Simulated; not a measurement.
# What PBE and CCSD(T) cost for CH5NO2Si

CH5NO2Si (SMILES N[SiH2]OC=O) has 10 atoms, and is taken here as neutral and with spin multiplicity 1. A run at the CCSD(T)/def2-TZVPP level (236 basis functions) needed 30 s, on 4 threads of an Intel Xeon 6975P-C (Granite Rapids). Every run below took under a minute.

Neighbour distances include: Si–O 1.71 Å, Si–N 1.70 Å, C–O 1.20 to 1.33 Å, Si–H 1.48 Å. Single points, run with an electronic-structure code. Hardware for each run: 4 threads of an Intel Xeon 6975P-C (Granite Rapids).

| Method | Basis | Energy (hartree) | Correlation energy (hartree) | HOMO–LUMO gap (eV) | Dipole (D) | Wall time | Notes |
| --- | --- | --- | --- | --- | --- | --- | --- |
| PBE-D4 | def2-TZVPP (236 functions) | −535.58433 | – | 5.16 | 3.14 | 1.1 s | also forces |
| r²SCAN-D4 | def2-TZVPP (236 functions) | −535.85345 | – | 5.74 | 3.19 | 1.9 s | also forces |
| B3LYP-D4 | def2-TZVPP (236 functions) | −536.04029 | – | 7.32 | 3.14 | 2.0 s | also forces |
| PBE0-D4 | def2-TZVPP (236 functions) | −535.61442 | – | 7.88 | – | 1.4 s |  |
| ωB97X-V | def2-TZVPP (236 functions) | −535.87807 | – | 12.78 | – | 3.1 s |  |
| B2PLYP | def2-TZVPP (236 functions) | −535.71408 | – | – | – | 2.4 s | 9 frozen orbitals |
| MP2 | def2-QZVPP (448 functions) | −535.14295 | −1.02606 | – | – | 11 s | 9 frozen orbitals |
| CCSD(T) | def2-TZVPP (236 functions) | −535.11315 | −1.01734 | – | – | 30 s | 9 frozen orbitals |

On like hardware and at like settings, r²SCAN-D4/def2-TZVPP took about 1.6 times as long as PBE-D4/def2-TZVPP, and B3LYP-D4/def2-TZVPP about 1.8 times. No ratio to PBE-D4/def2-TZVPP is drawn for the other higher levels, since the runs differ in settings.

The CCSD(T)/def2-TZVPP run was launched with `dft run in.yaml --threads 4 --pin off --events-out ev --progress --plain --max-ram 10444MiB`.

Times are wall-clock times, each measured once on a host shared with other jobs, which makes it rough. The program was a development build of December 2026, and later builds may differ in speed. Unless noted, its times include a search for a lower state from other starts. The results hold for the settings shown, and need not be converged.
